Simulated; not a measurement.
# GaBPH2F: results and run times by method

GaBPH2F (SMILES [F][Ga+][BH-]=P) has 6 atoms, and is taken here as neutral and with spin multiplicity 1. A run at the r²SCAN-D4/def2-SVP level (88 basis functions) needed 0.66 s, on 2 threads of an Intel Xeon 6975P-C (Granite Rapids). Every run below took under ten seconds.

Neighbour distances include: Ga–F 1.80 Å, Ga–B 2.45 Å, B–P 1.72 Å, P–H 1.39 Å. Single points, computed with an electronic-structure code. Hardware for each run: 2 threads of an Intel Xeon 6975P-C (Granite Rapids).

| Method | Basis | Energy (hartree) | HOMO–LUMO gap (eV) | Wall time | Notes |
| --- | --- | --- | --- | --- | --- |
| r²SCAN-D4 | def2-SVP (88 functions) | −2391.54820 | 2.39 | 0.66 s | no search from other starts |
| HF | STO-3G (39 functions) | −2361.22449 | – | 0.26 s |  |

No ratio is drawn from the two times, since the runs differ in settings.

The r²SCAN-D4/def2-SVP run was launched with `dft run input.yaml --threads 2 --pin off --max-ram 4350MiB --events-out events.jsonl --progress --plain --runs-dir runs`.

Each time is the wall time of a single run on a shared host, where other jobs can slow it. The program was a development build of December 2026, and later builds may differ in speed. Unless noted, its times include a search for a lower state from other starts. The results hold for the settings shown, and need not be converged.
